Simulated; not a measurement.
# Timings for CuSiNH2OF2: HF and r²SCAN

CuSiNH2OF2 has 8 atoms, and is taken here as neutral and with spin multiplicity 1. A run at the r²SCAN-D4/def2-SVP level (115 basis functions) finished in 1.5 s, on 2 threads of an Intel Xeon 6975P-C (Granite Rapids). Every run below took under ten seconds.

Neighbour distances include: Cu–Si 2.57 Å, Cu–O 1.75 Å, Cu–N 1.85 Å, Si–F 1.58 to 1.59 Å. Single points, run with an electronic-structure code. Each one ran with 2 threads of an Intel Xeon 6975P-C (Granite Rapids).
- r²SCAN-D4 (def2-SVP, 115 functions; no search from other starts): 1.5 s; energy −2260.21264 hartree, HOMO–LUMO gap 1.10 eV
- HF (STO-3G, 49 functions): 1.5 s; energy −2230.86409 hartree

No ratio is drawn from the two times, since the runs differ in settings.

The r²SCAN-D4/def2-SVP run was launched with `dft run input.yaml --threads 2 --pin off --max-ram 4350MiB --events-out events.jsonl --progress --plain --runs-dir runs`.

Each time is the wall time of a single run on a shared host, where other jobs can slow it. The program was a development build of December 2026, and later builds may differ in speed. Unless noted, its times include a search for a lower state from other starts. Results belong to these settings; their convergence is not shown here.
